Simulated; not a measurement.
# C2H4F3InO: results and run times by method

C2H4F3InO (SMILES OC[CH](F)[In]([F])[F]) has 11 atoms, and is taken here as neutral and with spin multiplicity 1. A run at the r²SCAN-D4/def2-SVP level (130 basis functions) finished in 3.9 s, on 2 threads of an Arm Neoverse V1. Every run below took under ten seconds.

Neighbour distances include: In–F 2.00 to 2.01 Å, In–C 2.30 Å, C–F 1.36 Å, C–O 1.41 Å. Single points, computed with an electronic-structure code. Hardware for each run: 2 threads of an Arm Neoverse V1.

| Method | Basis | Energy (hartree) | HOMO–LUMO gap (eV) | Wall time | Notes |
| --- | --- | --- | --- | --- | --- |
| r²SCAN-D4 | def2-SVP (130 functions) | −643.04232 | 4.22 | 3.9 s | no search from other starts; core potential |
| HF | STO-3G (61 functions) | −6127.95895 | – | 0.78 s |  |

No cost ratio is given, since the runs differ in settings.

The r²SCAN-D4/def2-SVP run was launched with `dft run input.yaml --threads 2 --pin off --max-ram 6090MiB --events-out events.jsonl --progress --plain --runs-dir runs`.

Times are wall-clock times, each measured once on a host shared with other jobs, which makes it rough. The program was a development build of December 2026, and later builds may differ in speed. Unless noted, its times include a search for a lower state from other starts. The results hold for the settings shown, and need not be converged.
